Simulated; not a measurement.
# The cost of calculations on CH5FNSi

CH5FNSi (SMILES C[Si][NH].F) has 9 atoms, and is taken here as neutral and with spin multiplicity 2. A run at the r²SCAN-D4/def2-SVP level (85 basis functions) finished in 1.1 s, on 2 threads of an Intel Xeon 6975P-C (Granite Rapids). Every run below took under ten seconds.

Neighbour distances include: Si–N 1.63 Å, Si–C 1.90 Å, F–H 1.00 Å, N–H 1.01 Å. No bond of normal length joins CH4NSi and HF, which come within 1.49 Å. Single points, run with an electronic-structure code. Settings: unrestricted. Hardware for each run: 2 threads of an Intel Xeon 6975P-C (Granite Rapids).
- r²SCAN-D4 (def2-SVP, 85 functions; no search from other starts): 1.1 s; energy −484.78400 hartree
- HF (STO-3G, 29 functions): 0.26 s; energy −477.55876 hartree

No ratio is drawn from the two times, since the runs differ in settings.

The r²SCAN-D4/def2-SVP run was launched with `dft run input.yaml --threads 2 --pin off --max-ram 4350MiB --events-out events.jsonl --progress --plain --runs-dir runs`.

Times are wall-clock times, each measured once on a shared host, where other jobs can slow it. The program was a development build of December 2026, and later builds may differ in speed. Unless noted, its times include a search for a lower state from other starts. The results hold for the settings shown, and need not be converged.
